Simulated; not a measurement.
# Timings for C3H8LiSn: HF and r²SCAN

C3H8LiSn has 13 atoms, and is taken here with a charge of +1 and with spin multiplicity 1. A run at the r²SCAN-D4/def2-SVP level (117 basis functions) finished in 4.8 s, on 2 threads of an Arm Neoverse N1. Every run below took under ten seconds.

Neighbour distances: Sn–C 2.29 Å, C–C 1.54 Å, C–H 1.09 to 1.11 Å, Li–H 1.53 Å. No bond of normal length joins C3H7Sn and LiH, which come within 2.36 Å. Single points, computed with an electronic-structure code. Hardware for each run: 2 threads of an Arm Neoverse N1.

| Method | Basis | Energy (hartree) | Wall time | Notes |
| --- | --- | --- | --- | --- |
| r²SCAN-D4 | def2-SVP (117 functions) | −340.60789 | 4.8 s | no search from other starts; core potential |
| HF | STO-3G (55 functions) | −6087.33444 | 0.97 s |  |

No ratio is drawn from the two times, since the runs differ in settings.

The r²SCAN-D4/def2-SVP run was launched with `dft run input.yaml --threads 2 --pin off --max-ram 4350MiB --events-out events.jsonl --progress --plain --runs-dir runs`.

Each time is the wall time of a single run on a host shared with other jobs, which makes it rough. The times of the program are those of a development build of December 2026. Unless noted, its times include a search for a lower state from other starts. The results hold for the settings shown, and need not be converged.
